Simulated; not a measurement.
# CH6FGeNO at 8 levels of theory: results, times and hardware

CH6FGeNO (SMILES N[CH](O)[GeH2][F]) has 11 atoms, and is taken here as neutral and with spin multiplicity 1. A run at the CCSD(T)/def2-TZVPP level (256 basis functions) took 6.1 min, on 4 threads of an Arm Neoverse V1.

Neighbour distances include: Ge–F 1.75 Å, Ge–C 1.98 Å, C–O 1.41 Å, C–N 1.44 Å. Single points, run with an electronic-structure code. Each one ran with 4 threads of an Arm Neoverse V1.

| Method | Basis | Energy (hartree) | Correlation energy (hartree) | HOMO–LUMO gap (eV) | Dipole (D) | Wall time | Notes |
| --- | --- | --- | --- | --- | --- | --- | --- |
| PBE-D4 | def2-TZVPP (256 functions) | −2348.07697 | – | 5.09 | 1.54 | 3.0 s | also forces |
| r²SCAN-D4 | def2-TZVPP (256 functions) | −2348.54069 | – | 5.69 | 1.53 | 6.5 s | also forces |
| PBE0-D4 | def2-TZVPP (256 functions) | −2348.13736 | – | 7.32 | – | 3.9 s |  |
| ωB97M-V | def2-TZVPP (256 functions) | −2348.47185 | – | 11.39 | 1.38 | 14 s | also forces |
| ωB97X-V | def2-TZVPP (256 functions) | −2348.40358 | – | 11.74 | – | 9.5 s |  |
| B2PLYP | def2-TZVPP (256 functions) | −2348.13037 | – | – | – | 7.0 s | 13 frozen orbitals |
| MP2 | def2-QZVPP (497 functions) | −2347.14305 | −1.46969 | – | – | 33 s | 13 frozen orbitals |
| CCSD(T) | def2-TZVPP (256 functions) | −2346.81691 | −1.19877 | – | – | 6.1 min | 13 frozen orbitals |

On like hardware and at like settings, r²SCAN-D4/def2-TZVPP took about 2.2 times as long as PBE-D4/def2-TZVPP, and ωB97M-V/def2-TZVPP about 4.7 times. No ratio to PBE-D4/def2-TZVPP is drawn for the other higher levels, since the runs differ in settings.

The CCSD(T)/def2-TZVPP run was launched with `dft run in.yaml --threads 4 --pin off --events-out ev --progress --plain --max-ram 10444MiB`.

Each time is the wall time of a single run on a host shared with other jobs, which makes it rough. The times of the program are those of a development build of December 2026. Unless noted, its times include a search for a lower state from other starts. Results belong to these settings; their convergence is not shown here.
